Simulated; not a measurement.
# Timings for CH3FN: r²SCAN and PBE0

CH3FN (SMILES [NH2+]=CF) has 6 atoms, and is taken here with a charge of +1 and with spin multiplicity 3, which need not be its ground state. A run at the PBE0/def2-TZVPD level (141 basis functions) finished in 4.8 s, on 1 thread of an Arm Neoverse V1.

Neighbour distances: C–F 1.28 Å, C–N 1.28 Å, N–H 1.02 Å, C–H 1.09 Å. Single point, computed with an electronic-structure code. Settings: def2-TZVPD (141 functions); unrestricted. PBE0 took 4.8 s on 1 thread of an Arm Neoverse V1. Result: energy −193.87615 hartree.

Another geometry was used too. Neighbour distances: C–F 1.27 Å, C–N 1.27 Å, N–H 1.02 to 1.03 Å, C–H 1.09 Å. Single point, run with an electronic-structure code. Settings: def2-SVP (57 functions); unrestricted; no search from other starts. r²SCAN-D4 took 2.1 s on 1 thread of an Arm Neoverse V1. Result: energy −193.75118 hartree.

The PBE0/def2-TZVPD run was launched with `dft run input.yaml --threads 1 --pin off --max-ram 2610MiB --events-out events.jsonl --progress --plain --runs-dir runs`.

Times are wall-clock times, each measured once on a host shared with other jobs, which makes it rough. The program was a development build of December 2026, and later builds may differ in speed. Unless noted, its times include a search for a lower state from other starts. The results hold for the settings shown, and need not be converged.
